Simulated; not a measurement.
# C12H11IO at 3 levels of theory: results, times and hardware

C12H11IO has 25 atoms, and is taken here with a charge of −1 and with spin multiplicity 2. A run at the PBE0-D4/def2-SVP level (263 basis functions) needed 20 s, on 4 threads of an Arm Neoverse V2. Every run below took under a minute.

Neighbour distances include: O–I 2.14 Å, C–I 2.25 Å, C–C 1.40 to 1.41 Å, O–H 0.98 Å. Single points, run with an electronic-structure code. Settings: def2-SVP (263 functions); unrestricted; no search from other starts; core potential. Each run used 4 threads of an Arm Neoverse V2.
- BLYP-D4 (started from an earlier run): 9.5 s; energy −836.09579 hartree
- PBE-D4 (started from an earlier run): 9.5 s; energy −835.66342 hartree
- PBE0-D4: 20 s; energy −835.71883 hartree

No ratio to PBE-D4 is drawn for PBE0-D4, since the runs differ in settings. The highest filled level lies above zero in at least one run, where the extra charge is then held only by the finite basis.

The PBE0-D4 run was launched with `dft run in.yaml --threads 4 --pin off --events-out ev --progress --plain --max-ram 6963MiB`.

Each time is the wall time of a single run on a host shared with other jobs, which makes it rough. The times of the program are those of a development build of December 2026. The results hold for the settings shown, and need not be converged.
